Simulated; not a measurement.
# The cost of calculations on C2H7InSi

C2H7InSi (SMILES [InH2][SiH]1CC1) has 11 atoms, and is taken here as neutral and with spin multiplicity 1. A run at the CCSD(T)/def2-TZVPP level (252 basis functions) needed 3.3 min, on 4 threads of an Arm Neoverse V1.

Neighbour distances include: In–Si 2.53 Å, Si–C 1.88 Å, C–C 1.51 Å, In–H 1.72 to 1.73 Å. Single points, computed with an electronic-structure code. Settings: core potential. Each run used 4 threads of an Arm Neoverse V1.

| Method | Basis | Energy (hartree) | Correlation energy (hartree) | HOMO–LUMO gap (eV) | Dipole (D) | Wall time | Notes |
| --- | --- | --- | --- | --- | --- | --- | --- |
| LDA | def2-TZVPP (252 functions) | −557.78774 | – | 2.85 | – | 1.5 s |  |
| revPBE-D4 | def2-TZVPP (252 functions) | −560.02740 | – | 3.00 | – | 2.3 s |  |
| B97M-V | def2-TZVPP (252 functions) | −559.97187 | – | 3.15 | – | 12 s |  |
| r²SCAN-D4 | def2-TZVPP (252 functions) | −560.03096 | – | 3.33 | 0.52 | 6.0 s | also forces |
| CAM-B3LYP-D4 | def2-TZVPP (252 functions) | −559.97240 | – | 6.64 | – | 4.2 s |  |
| HSE06-D4 | def2-TZVPP (252 functions) | −559.80693 | – | 3.87 | – | 3.9 s |  |
| PBE0-D4 | def2-TZVPP (252 functions) | −559.82075 | – | 4.61 | – | 3.7 s |  |
| B2PLYP | def2-TZVPP (252 functions) | −559.61486 | – | – | – | 7.0 s | 11 frozen orbitals |
| MP2 | def2-QZVPP (476 functions) | −558.92063 | −0.97920 | – | – | 25 s | 11 frozen orbitals |
| RPA@PBE | def2-TZVPP (252 functions) | −559.11662 | −1.24498 | – | – | 9.0 s | 11 frozen orbitals |
| CCSD(T) | def2-TZVPP (252 functions) | −558.75751 | −0.82973 | – | – | 3.3 min | 11 frozen orbitals |

At the same numerical settings on the same kind of machine, B2PLYP/def2-TZVPP took about 4.7 times as long as LDA/def2-TZVPP, RPA@PBE/def2-TZVPP about 6.0 times and CCSD(T)/def2-TZVPP about 130 times. No ratio to LDA/def2-TZVPP is drawn for r²SCAN-D4/def2-TZVPP or MP2/def2-QZVPP, since the runs differ in settings.

The CCSD(T)/def2-TZVPP run was launched with `dft run in.yaml --threads 4 --pin off --events-out ev --progress --plain --max-ram 10444MiB`.

Each time is the wall time of a single run on a host shared with other jobs, which makes it rough. The times of the program are those of a development build of December 2026. Unless noted, its times include a search for a lower state from other starts. Results belong to these settings; their convergence is not shown here.
